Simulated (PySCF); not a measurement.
# C5H9ClO: results and run times by method

C5H9ClO (SMILES ClC1CCOCC1) has 16 atoms, and is taken here as neutral and with spin multiplicity 1. A run at the PBE0/def2-TZVP level (277 basis functions) finished in 64 s in PySCF, on 1 thread of an Intel Xeon at 2.5 GHz. Every run below took under five minutes.

Neighbour distances: C–Cl 1.81 Å, C–O 1.40 Å, C–C 1.52 Å, C–H 1.10 to 1.11 Å. Single points, run with PySCF 2.14.0 (with in-house routines). Settings: density fitting; continuum solvent, chloroform. Each one ran with 1 thread of an Intel Xeon at 2.5 GHz.
- PBE (6-31+G*, 148 functions): 24 s; energy −730.82304 hartree, HOMO–LUMO gap 5.31 eV, dipole 1.99 D
- PBE0 (def2-TZVP, 277 functions): 64 s; energy −731.02410 hartree, HOMO–LUMO gap 8.17 eV, dipole 1.93 D

No cost ratio is given, since the runs differ in settings.

Each time is the wall time of a single run on a shared host, where other jobs can slow it. The results hold for the settings shown, and need not be converged.
